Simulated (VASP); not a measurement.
# The cost of calculations on Ti5O

The system is a slab of composition Ti5O. A run at the r²SCAN level (6 atoms, 12×12×1 k mesh) took 33 min in VASP, with 1 MPI rank on an Intel Xeon 6975P-C (Granite Rapids).

Cell: 6 atoms, edges of 2.938, 2.938 and 24.712 Å, angles of 90°, 90° and 120°. Single points with forces and stress, computed with VASP 6.6.1. Settings: plane waves to 520 eV with PAW (O, Ti_sv); a 9×9×1 k mesh; no spin polarisation.

| Method | Gap (eV) | Largest force (eV/Å) | Wall time | Hardware | Notes |
| --- | --- | --- | --- | --- | --- |
| PBE | none | 2.470 | 23 min | 1 MPI rank, Intel Xeon Platinum 8259CL (Cascade Lake) |  |
| revPBE | none | 2.476 | 18 min | 1 MPI rank, AMD EPYC (Zen 5) | symmetry off; also fields on a grid |

No cost ratio is given, since the runs differ in hardware and settings. The forces show that the atoms are well away from equilibrium.

Another structure of this composition: 6 atoms, edges of 2.936, 2.936 and 28.272 Å, angles of 90°, 90° and 120°. Single point with forces and stress, computed with VASP 6.6.1. Settings: plane waves to 580 eV with PAW (O, Ti_sv); a 12×12×1 k mesh; no spin polarisation. r²SCAN took 33 min with 1 MPI rank on an Intel Xeon 6975P-C (Granite Rapids). Result: no gap, largest force 0.569 eV/Å.

The forces show that the atoms are well away from equilibrium. The time of r²SCAN includes a first step with PBE, which took 8.6 min.

Each step of the r²SCAN run was launched with `mpirun -np 1 vasp_std > vasp.out`.

Each time is the wall time of a single run on a shared host, where other jobs can slow it. The results hold for the settings shown, and need not be converged.
